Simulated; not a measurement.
The cost of calculations on C4H12N2OW

C4H12N2OW (SMILES C[N]=[W]([CH3])(=[N]C)[O]C) has 20 atoms, and is taken here as neutral and with spin multiplicity 1. A run at the CCSD(T)/def2-TZVPP level (441 basis functions) took 36 s, on one NVIDIA H100 GPU and 5 threads of an AMD EPYC 7R13 (Zen 3).

Neighbour distances include: W–O 1.89 Å, W–N 1.75 Å, W–C 2.13 Å, C–O 1.40 Å. Single points, computed with an electronic-structure code. Settings: core potential.

Method         Basis                        Energy (hartree)  Correlation energy (hartree)  HOMO–LUMO gap (eV)  Dipole (D)  Wall time  Hardware                                            Notes
LDA            def2-TZVPP (441 functions)   −408.67636        –                             3.82                –           13 s       1 × NVIDIA H100 + 5 threads, AMD EPYC 7R13 (Zen 3)
BLYP-D4        def2-TZVPP (441 functions)   −411.60747        –                             3.86                –           13 s       1 × NVIDIA H100 + 5 threads, AMD EPYC 7R13 (Zen 3)
B97M-V         def2-TZVPP (441 functions)   −411.66722        –                             4.34                –           12 s       1 × NVIDIA H100 + 5 threads, AMD EPYC 7R13 (Zen 3)
r²SCAN-D3(BJ)  def2-mTZVPP (244 functions)  −411.50132        –                             –                   1.50        29 s       5 threads, AMD EPYC 7R13 (Zen 3)                    also forces
HSE06-D4       def2-TZVPP (441 functions)   −411.27947        –                             5.18                –           13 s       1 × NVIDIA H100 + 5 threads, AMD EPYC 7R13 (Zen 3)
LC-ωPBE        def2-TZVPP (441 functions)   −411.49221        –                             10.75               –           8.0 s      1 × NVIDIA H100 + 5 threads, AMD EPYC 7R13 (Zen 3)
PBE0-D4        def2-TZVPP (441 functions)   −411.29938        –                             5.95                –           14 s       1 × NVIDIA H100 + 5 threads, AMD EPYC 7R13 (Zen 3)
PBE-QIDH       def2-TZVPP (441 functions)   −411.14294        –                             –                   –           11 s       1 × NVIDIA H100 + 5 threads, AMD EPYC 7R13 (Zen 3)  7 frozen orbitals
MP2            def2-QZVPP (840 functions)   −410.84335        −2.03425                      –                   –           15 s       1 × NVIDIA H100 + 5 threads, AMD EPYC 7R13 (Zen 3)  7 frozen orbitals
RPA@PBE        def2-TZVPP (441 functions)   −411.56172        −2.87931                      –                   –           14 s       1 × NVIDIA H100 + 5 threads, AMD EPYC 7R13 (Zen 3)  7 frozen orbitals
CCSD(T)        def2-TZVPP (441 functions)   −410.76339        −1.97159                      –                   –           36 s       1 × NVIDIA H100 + 5 threads, AMD EPYC 7R13 (Zen 3)  7 frozen orbitals

No ratio to LDA/def2-TZVPP is drawn for the higher levels, because of different hardware or settings or a GPU on a shared host. A busy host probably lengthened several of these runs.

The CCSD(T)/def2-TZVPP run was launched with:
    dft run in.yaml --threads 5 --pin off --events-out ev --progress --plain --max-ram 66560MiB --backend cuda --devices 0, --max-vram 37GiB

Each time is the wall time of a single run on a host shared with other jobs, which makes it rough. Other jobs may have used the GPU too. The program was a development build of December 2026, and later builds may differ in speed. Unless noted, its times include a search for a lower state from other starts. Results belong to these settings; their convergence is not shown here.
